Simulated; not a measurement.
# What PBE and PBE0 cost for Sn2S

Sn2S has 3 atoms, and is taken here with a charge of −1 and with spin multiplicity 2. A run at the PBE0-D4/def2-TZVPD level (158 basis functions) finished in 4.6 s, on 4 threads of an Arm Neoverse V2, building on an earlier run. Every run below took under ten seconds.

Neighbour distances: Sn–Sn 2.93 Å, Sn–S 2.45 Å. Single points, run with an electronic-structure code. Settings: def2-TZVPD (158 functions); unrestricted; no search from other starts; core potential; started from an earlier run. Each one ran with 4 threads of an Arm Neoverse V2.
- PBE-D4: 2.8 s; energy −826.78085 hartree
- r²SCAN-D4: 7.0 s; energy −827.07747 hartree
- PBE0-D4: 4.6 s; energy −826.81797 hartree

No ratio to PBE-D4 is drawn for r²SCAN-D4 or PBE0-D4, because of a start from an earlier run. The highest filled level lies above zero in at least one run, where the extra charge is then held only by the finite basis.

The PBE0-D4 run was launched with `dft run in.yaml --threads 4 --pin off --events-out ev --progress --plain --max-ram 3916MiB`.

Each time is the wall time of a single run on a shared host, where other jobs can slow it. The program was a development build of December 2026, and later builds may differ in speed. Results belong to these settings; their convergence is not shown here.
